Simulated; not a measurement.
# Si2H5Cl at 2 levels of theory: results, times and hardware

Si2H5Cl has 8 atoms, and is taken here as neutral and with spin multiplicity 1. A geometry optimisation at the B3LYP-D4/def2-SVPD level (115 basis functions) needed 21 s, on 4 threads of an Arm Neoverse V2. Every run below took under a minute.

Neighbour distances at the start: Si–Cl 2.13 Å, Si–H 1.47 to 1.53 Å. No bond of normal length joins SiHCl and SiH4, which come within 2.65 Å. Geometry optimisation, run with an electronic-structure code. Settings: def2-SVPD (115 functions). B3LYP-D4 took 21 s on 4 threads of an Arm Neoverse V2. Result: energy −1041.91486 hartree, dipole 2.78 D.

Neighbour distances at the start: Si–Cl 2.14 Å, Si–H 1.48 to 1.55 Å. No bond of normal length joins SiHCl and SiH4, which come within 2.66 Å. Geometry optimisation, run with an electronic-structure code. Settings: def2-SVP (79 functions). BLYP took 42 s on 1 thread of an Arm Neoverse V2. Result: energy −1041.80731 hartree, dipole 2.34 D.

The B3LYP-D4/def2-SVPD run was launched with `dft run input.yaml --threads 4 --pin off --max-ram 5120MiB --backend cpu --events-out ev --progress --plain --runs-dir out`.

Each time is the wall time of a single run on a shared host, where other jobs can slow it. The program was a development build of December 2026, and later builds may differ in speed. Unless noted, its times include a search for a lower state from other starts. Results belong to these settings; their convergence is not shown here.
